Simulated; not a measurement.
# The cost of calculations on Ni2H

Ni2H has 3 atoms, and is taken here as neutral and with spin multiplicity 2. A run at the CCSD(T)/def2-TZVPP level (142 basis functions) needed 2.1 min, on 4 threads of an Arm Neoverse N1, building on an earlier run. Every run below took under five minutes.

Neighbour distances: Ni–Ni 2.18 Å, Ni–H 1.56 Å. Single points, computed with an electronic-structure code. Settings: unrestricted; no search from other starts. Hardware for each run: 4 threads of an Arm Neoverse N1.

| Method | Basis | Energy (hartree) | Correlation energy (hartree) | Dipole (D) | Wall time | Notes |
| --- | --- | --- | --- | --- | --- | --- |
| PBE-D4 | def2-TZVP (96 functions) | −3016.77537 | – | – | 8.0 s | started from an earlier run |
| revPBE-D4 | def2-TZVP (96 functions) | −3017.06169 | – | – | 8.5 s | started from an earlier run |
| r²SCAN-D4 | def2-TZVP (96 functions) | −3017.18271 | – | 0.62 | 25 s | started from an earlier run; also forces |
| HF | 6-31G (56 functions) | −3013.64896 | – | – | 3.8 s |  |
| BHLYP-D4 | def2-TZVP (96 functions) | −3017.07041 | – | – | 7.5 s | started from an earlier run |
| LC-ωPBE | def2-TZVP (96 functions) | −3016.79706 | – | – | 9.0 s | started from an earlier run |
| r²SCAN0-D4 | def2-TZVP (96 functions) | −3017.05857 | – | – | 10 s | started from an earlier run |
| MP2 | def2-TZVP (96 functions) | −3015.42534 | −1.29043 | – | 2.5 s | 10 frozen orbitals; started from an earlier run |
| RPA@PBE | def2-TZVP (96 functions) | −3015.69475 | −1.86774 | – | 5.5 s | 10 frozen orbitals; started from an earlier run |
| CCSD(T) | def2-TZVPD (105 functions) | −3015.32926 | −1.18813 | – | 54 s | 10 frozen orbitals; started from an earlier run |
| CCSD(T) | def2-TZVPP (142 functions) | −3015.63627 | −1.49412 | – | 2.1 min | 10 frozen orbitals; started from an earlier run |

No ratio to PBE-D4/def2-TZVP is drawn for the higher levels, because of different settings or a start from an earlier run. ⟨S²⟩ of the unrestricted determinant reaches 2.72, against 0.75 for a pure spin state. The T1 diagnostic reaches 0.077, so coupled cluster is less dependable here than usual.

The CCSD(T)/def2-TZVPP run was launched with `dft run in.yaml --threads 4 --pin off --events-out ev --progress --plain --max-ram 3916MiB`.

Each time is the wall time of a single run on a host shared with other jobs, which makes it rough. The times of the program are those of a development build of December 2026. The results hold for the settings shown, and need not be converged.
